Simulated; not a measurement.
# N: results and run times by method

The system is a crystal of composition N. A run at the HSE06 level (16 atoms, 2×2×2 k mesh) finished in 39 s, on one NVIDIA H100 GPU and 2 threads of an AMD EPYC 7R13 (Zen 3).

Cell: 16 atoms, space group R-3c, edges of 6.877 Å, angles of 85.3°, 20.14 Å³ per atom. Single points with forces, stress and bands on a path, run with an electronic-structure code. Settings: no spin polarisation. Hardware for each run: one NVIDIA H100 GPU and 2 threads of an AMD EPYC 7R13 (Zen 3).
- PBE (plane waves to 420 eV with PAW; 4×4×4 mesh; also fields on a grid): 9.6 s; gap 7.29 eV, pressure 2.7 GPa, largest force 1.162 eV/Å
- r²SCAN (plane waves to 500 eV with PAW; 4×4×4 mesh; also fields on a grid): 10 s; gap 7.95 eV, pressure 0.3 GPa, largest force 0.063 eV/Å
- HSE06 (plane waves to 420 eV with PAW; 2×2×2 mesh; also fields on a grid): 39 s; gap 9.62 eV, pressure −0.2 GPa, largest force 0.827 eV/Å
- PBE0 (plane waves to 420 eV with PAW; 2×2×2 mesh): 35 s; gap 10.43 eV, pressure −0.3 GPa, largest force 0.854 eV/Å

No ratio to PBE is drawn for r²SCAN, HSE06 or PBE0, since the runs differ in settings.

Starting cell: 16 atoms, space group R-3c, edges of 7.143 Å, angles of 86°, 22.62 Å³ per atom. Relaxation of cell and atoms, run with an electronic-structure code. Settings: plane waves to 500 eV with PAW; a 4×4×4 k mesh; no spin polarisation. r²SCAN+rVV10 took 2.1 min on one NVIDIA H100 GPU and 2 threads of an AMD EPYC 7R13 (Zen 3). Result: relaxed volume 20.14 Å³/atom, gap 7.92 eV.

Each time is the wall time of a single run on a shared host, where other jobs can slow it. Other jobs may have used the GPU too. The program was a development build of December 2026, and later builds may differ in speed. Gaps are read on the k mesh, which can miss the band edges. Results belong to these settings; their convergence is not shown here.
